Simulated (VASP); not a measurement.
# How long does r²SCANh take for AlSi14C16?

The system is a supercell of composition AlSi14C16 with a charge of −2 per cell. A run at the r²SCANh level (31 atoms, 1×1×1 k mesh) needed 10 min in VASP, with 1 MPI rank on an Intel Xeon.

Cell: 31 atoms, edges of 7.586 Å, angles of 109.5°, 10.84 Å³ per atom. Single points with forces, stress and populations, computed with VASP 6.6.1. Settings: a 1×1×1 k mesh; spin-polarised; total moment held. Each one ran with 1 MPI rank on an Intel Xeon.

| Method | Basis | Largest force (eV/Å) | Net moment (μB) | Wall time | Notes |
| --- | --- | --- | --- | --- | --- |
| PBE | PAW (Al, C, Si), 520 eV | 0.166 | 1.00 | 2.3 min |  |
| r²SCANh | PAW (Al, C, Si), 580 eV | 0.140 | 1.00 | 10 min | PRECFOCK = Fast |

No cost ratio is given, since the runs differ in settings. The time of r²SCANh includes a first step with PBE, which took 2.3 min.

Each step of the r²SCANh run was launched with `mpirun -np 1 vasp_gam > vasp.out`.

Times are wall-clock times, each measured once on a shared host, where other jobs can slow it. The 1×1×1 mesh is coarse, and a denser one would cost more. Results belong to these settings; their convergence is not shown here.
